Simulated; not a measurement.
# C5H7BBrF at 3 levels of theory: results, times and hardware

C5H7BBrF (SMILES C=CC=C(F)CBBr) has 15 atoms, and is taken here as neutral and with spin multiplicity 1. A run at the CCSD(T)/def2-SVP level (165 basis functions) took 95 s, on 4 threads of an Arm Neoverse V1. Every run below took under five minutes.

Neighbour distances include: B–Br 1.92 Å, C–F 1.35 Å, C–C 1.34 to 1.50 Å, B–C 1.57 Å. Single points, run with an electronic-structure code. Each run used 4 threads of an Arm Neoverse V1.

| Method | Basis | Energy (hartree) | Correlation energy (hartree) | Wall time | Notes |
| --- | --- | --- | --- | --- | --- |
| MP2 | def2-TZVPP (363 functions) | −2891.49691 | −1.42627 | 16 s | 16 frozen orbitals |
| CCSD(T) | def2-SVP (165 functions) | −2890.65145 | −1.25854 | 95 s | 16 frozen orbitals |

No cost ratio is given, since the runs differ in settings.

Another geometry was used too. Neighbour distances include: B–Br 1.86 Å, C–F 1.36 Å, C–C 1.33 to 1.50 Å, B–C 1.58 Å. Single point, computed with an electronic-structure code. Settings: def2-SVP (165 functions); no search from other starts. r²SCAN-D4 took 2.7 s on 4 threads of an Arm Neoverse V1. Result: energy −2892.84734 hartree.

The CCSD(T)/def2-SVP run was launched with `dft run input.yaml --threads 4 --pin off --max-ram 7830MiB --events-out events.jsonl --progress --plain --runs-dir runs`.

Times are wall-clock times, each measured once on a host shared with other jobs, which makes it rough. The program was a development build of December 2026, and later builds may differ in speed. Unless noted, its times include a search for a lower state from other starts. Results belong to these settings; their convergence is not shown here.
